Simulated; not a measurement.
# CdSe at 2 levels of theory: results, times and hardware

The system is a crystal of composition CdSe. A run at the r²SCAN level (8 atoms, 4×6×4 k mesh) took 27 s, on 4 threads of an Intel Xeon Platinum 8259CL (Cascade Lake), building on an earlier run. Every run below took under a minute.

Cell: 8 atoms, space group Pnma, edges of 8.165, 4.507 and 7.479 Å, angles of 90°, 34.40 Å³ per atom. Single points, run with an electronic-structure code. Settings: no spin polarisation. Each one ran with 4 threads of an Intel Xeon Platinum 8259CL (Cascade Lake).

| Method | Basis | k mesh | Gap (eV) | Pressure (GPa) | Largest force (eV/Å) | Wall time | Notes |
| --- | --- | --- | --- | --- | --- | --- | --- |
| PBE | PAW, 420 eV | 2×4×4 | 0.74 | 0.0 | 0.007 | 6.3 s | also forces and stress |
| r²SCAN | PAW, 500 eV | 4×6×4 | 1.21 | – | – | 27 s | started from an earlier run; also analysis of states |

No ratio is drawn from the two times, since the runs differ in settings.

The r²SCAN run was launched with `dft run input.yaml --threads 4 --pin off --max-ram 8192MiB --backend cpu --events-out ev --progress --plain --runs-dir out`.

Each time is the wall time of a single run on a host shared with other jobs, which makes it rough. The program was a development build of December 2026, and later builds may differ in speed. Gaps are read on the k mesh, which can miss the band edges. Results belong to these settings; their convergence is not shown here.
